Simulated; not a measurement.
# In31O48: results and run times by method

The system is a supercell of composition In31O48 with a charge of −2 per cell. A run at the HSE06 level (79 atoms, 1×1×1 shifted k mesh) took 2.5 min, on one NVIDIA GB300 GPU and 8 threads of an Arm Neoverse V2. Every run below took under five minutes.

Cell: 79 atoms, edges of 10.289 Å, angles of 90°, 13.79 Å³ per atom. Single points with forces, run with an electronic-structure code. Settings: a 1×1×1 k mesh; spin-polarised; total moment held. Hardware for each run: one NVIDIA H100 GPU and 4 threads of an AMD EPYC 7R13 (Zen 3).

| Method | Basis | Gap (eV) | Largest force (eV/Å) | Net moment (μB) | Wall time | Notes |
| --- | --- | --- | --- | --- | --- | --- |
| PBE | PAW (an earlier set), 420 eV | none | 0.010 | 1.00 | 6.7 s | started from an earlier run |
| r²SCAN | PAW (an earlier set), 500 eV | none | 0.215 | 1.00 | 16 s |  |

No cost ratio is given, since the runs differ in settings.

Another structure of this composition: 79 atoms, edges of 10.161 Å, angles of 90°, 13.28 Å³ per atom. Single point with forces, populations and analysis of states, run with an electronic-structure code. Settings: plane waves to 420 eV with PAW; a 1×1×1 shifted k mesh; spin-polarised; symmetry off. HSE06 took 2.5 min on one NVIDIA GB300 GPU and 8 threads of an Arm Neoverse V2. Result: gap 0.50 eV, largest force 0.928 eV/Å, net moment 1.00 μB.

The forces show that the atoms are well away from equilibrium.

The HSE06 run was launched with `dft run in.yaml --threads 8 --pin off --max-ram 118750MiB --runs-dir r --events-out ev --progress --plain --backend cuda --devices 0,`.

Times are wall-clock times, each measured once on a shared host, where other jobs can slow it. Other jobs may have used the GPU too. The times of the program are those of a development build of December 2026. With spin, its times can include a search for a lower state. Gaps lie between the cell's highest filled and lowest empty level on the k mesh. The 1×1×1 mesh is coarse, and a denser one would cost more. The results hold for the settings shown, and need not be converged.
